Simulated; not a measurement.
# The cost of calculations on CH6GaSi

CH6GaSi (SMILES [CH2][SiH2][GaH2]) has 9 atoms, and is taken here as neutral and with spin multiplicity 2. A run at the r²SCAN-D4/def2-SVP level (94 basis functions) needed 1.6 s, on 2 threads of an Intel Xeon 6975P-C (Granite Rapids). Every run below took under ten seconds.

Neighbour distances include: Ga–Si 2.46 Å, Si–C 1.82 Å, Ga–H 1.64 to 1.65 Å, Si–H 1.48 Å. Single points, computed with an electronic-structure code. Settings: unrestricted. Each run used 2 threads of an Intel Xeon 6975P-C (Granite Rapids).
- r²SCAN-D4 (def2-SVP, 94 functions; no search from other starts): 1.6 s; energy −2255.54815 hartree
- HF (STO-3G, 38 functions): 3.9 s; energy −2227.44285 hartree

No ratio is drawn from the two times, since the runs differ in settings. ⟨S²⟩ of the unrestricted determinant reaches 1.77, against 0.75 for a pure spin state.

The r²SCAN-D4/def2-SVP run was launched with `dft run input.yaml --threads 2 --pin off --max-ram 4350MiB --events-out events.jsonl --progress --plain --runs-dir runs`.

Each time is the wall time of a single run on a shared host, where other jobs can slow it. The program was a development build of December 2026, and later builds may differ in speed. Unless noted, its times include a search for a lower state from other starts. Results belong to these settings; their convergence is not shown here.
